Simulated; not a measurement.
# How long does r²SCAN take for AlB3P4?

The system is a crystal of composition AlB3P4. A run at the r²SCAN level (16 atoms, 4×6×6 k mesh) took 92 s, on 1 thread of an Arm Neoverse V2. Every run below took under ten minutes.

Cell: 16 atoms, space group Pmn2_1, edges of 6.759, 5.848 and 5.585 Å, angles of 90°, 13.80 Å³ per atom. Single points with forces and stress, computed with an electronic-structure code. Settings: a 4×6×6 k mesh; no spin polarisation. Each one ran with 1 thread of an Arm Neoverse V2.
- PBE (plane waves to 420 eV with PAW; also bands on a path, DOS, populations and fields on a grid): 6.3 min; gap 0.80 eV, pressure 0.0 GPa, largest force 0.009 eV/Å
- r²SCAN (plane waves to 500 eV with PAW): 92 s; gap 1.00 eV, pressure −1.0 GPa, largest force 0.188 eV/Å

No cost ratio is given, since the runs differ in settings.

The r²SCAN run was launched with `dft run input.yaml --threads 1 --pin off --max-ram 2560MiB --backend cpu --events-out ev --progress --plain --runs-dir out`.

Times are wall-clock times, each measured once on a host shared with other jobs, which makes it rough. The program was a development build of December 2026, and later builds may differ in speed. Gaps are read on the k mesh, which can miss the band edges. The results hold for the settings shown, and need not be converged.
